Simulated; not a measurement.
C4H6F2Si: results and run times by method

C4H6F2Si (SMILES C=CC(F)=C[SiH2]F) has 13 atoms, and is taken here as neutral and with spin multiplicity 1. A run at the CCSD(T)/def2-SVP level (132 basis functions) finished in 22 s, on 4 threads of an Arm Neoverse V1.

Neighbour distances include: Si–F 1.63 Å, Si–C 1.85 Å, C–F 1.34 Å, C–C 1.34 to 1.46 Å. Single points, run with an electronic-structure code. Hardware for each run: 4 threads of an Arm Neoverse V1.

Method   Basis                       Energy (hartree)  Correlation energy (hartree)  Wall time  Notes
MP2      def2-TZVPP (312 functions)  −644.21432        −1.25102                      8.1 s      11 frozen orbitals
CCSD(T)  def2-SVP (132 functions)    −643.50192        −1.07124                      22 s       11 frozen orbitals

No ratio is drawn from the two times, since the runs differ in settings.

Another geometry was used too. Neighbour distances include: Si–F 1.61 Å, Si–C 1.87 Å, C–F 1.36 Å, C–C 1.33 to 1.45 Å. Single point, computed with an electronic-structure code. Settings: def2-SVP (132 functions); no search from other starts. r²SCAN-D4 took 1.8 s on 4 threads of an Arm Neoverse V1. Result: energy −644.65965 hartree.

The CCSD(T)/def2-SVP run was launched with:
    dft run input.yaml --threads 4 --pin off --max-ram 7830MiB --events-out events.jsonl --progress --plain --runs-dir runs

Times are wall-clock times, each measured once on a host shared with other jobs, which makes it rough. The times of the program are those of a development build of December 2026. Unless noted, its times include a search for a lower state from other starts. Results belong to these settings; their convergence is not shown here.
